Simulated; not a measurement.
# C2H8AlNO: results and run times by method

C2H8AlNO has 13 atoms, and is taken here as neutral and with spin multiplicity 1. A run at the CCSD(T)/def2-TZVPP level (278 basis functions) needed 2.9 min, on 4 threads of an Arm Neoverse V2.

Neighbour distances include: Al–N 2.01 Å, Al–C 1.96 Å, C–O 1.39 Å, C–N 1.46 to 1.54 Å. Single points, run with an electronic-structure code. Hardware for each run: 4 threads of an Arm Neoverse V2.

| Method | Basis | Energy (hartree) | Correlation energy (hartree) | HOMO–LUMO gap (eV) | Dipole (D) | Wall time | Notes |
| --- | --- | --- | --- | --- | --- | --- | --- |
| PBE-D4 | def2-TZVPP (278 functions) | −453.10418 | – | 4.66 | 4.20 | 2.4 s | also forces |
| r²SCAN-D4 | def2-TZVPP (278 functions) | −453.34947 | – | 5.38 | 4.23 | 4.5 s | also forces |
| PBE0-D4 | def2-TZVPP (278 functions) | −453.14294 | – | 6.71 | – | 2.7 s |  |
| ωB97M-V | def2-TZVPP (278 functions) | −453.38397 | – | 10.43 | 4.14 | 11 s | also forces |
| ωB97X-V | def2-TZVPP (278 functions) | −453.39033 | – | 10.94 | – | 7.5 s |  |
| B2PLYP | def2-TZVPP (278 functions) | −453.20523 | – | – | – | 5.5 s | 9 frozen orbitals |
| MP2 | def2-QZVPP (538 functions) | −452.64834 | −0.95122 | – | – | 24 s | 9 frozen orbitals |
| CCSD(T) | def2-TZVPP (278 functions) | −452.64760 | −0.96773 | – | – | 2.9 min | 9 frozen orbitals |

With matching settings and hardware, r²SCAN-D4/def2-TZVPP took about 1.9 times as long as PBE-D4/def2-TZVPP, and ωB97M-V/def2-TZVPP about 4.7 times. No ratio to PBE-D4/def2-TZVPP is drawn for the other higher levels, since the runs differ in settings.

The CCSD(T)/def2-TZVPP run was launched with `dft run in.yaml --threads 4 --pin off --events-out ev --progress --plain --max-ram 10444MiB`.

Times are wall-clock times, each measured once on a host shared with other jobs, which makes it rough. The program was a development build of December 2026, and later builds may differ in speed. Unless noted, its times include a search for a lower state from other starts. The results hold for the settings shown, and need not be converged.
